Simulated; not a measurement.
Timings for CH2NSn: HF and r²SCAN

CH2NSn (SMILES C=[N+]=[Sn]) has 5 atoms, and is taken here with a charge of +1 and with spin multiplicity 3, which need not be its ground state. A run at the r²SCAN-D4/def2-SVP level (64 basis functions) finished in 3.6 s, on 1 thread of an Arm Neoverse V1.

Neighbour distances: Sn–N 2.05 Å, C–N 1.26 Å, C–H 1.10 Å. Single points, run with an electronic-structure code. Settings: unrestricted. Each run used 1 thread of an Arm Neoverse V1.

Method     Basis                    Energy (hartree)  Wall time  Notes
r²SCAN-D4  def2-SVP (64 functions)  −307.96927        3.6 s      no search from other starts; core potential
HF         STO-3G (39 functions)    −6055.37404       4.2 s

No cost ratio is given, since the runs differ in settings. ⟨S²⟩ of the unrestricted determinant reaches 2.22, against 2.00 for a pure spin state.

The r²SCAN-D4/def2-SVP run was launched with:
    dft run input.yaml --threads 1 --pin off --max-ram 2610MiB --events-out events.jsonl --progress --plain --runs-dir runs

Each time is the wall time of a single run on a shared host, where other jobs can slow it. The times of the program are those of a development build of December 2026. Unless noted, its times include a search for a lower state from other starts. The results hold for the settings shown, and need not be converged.
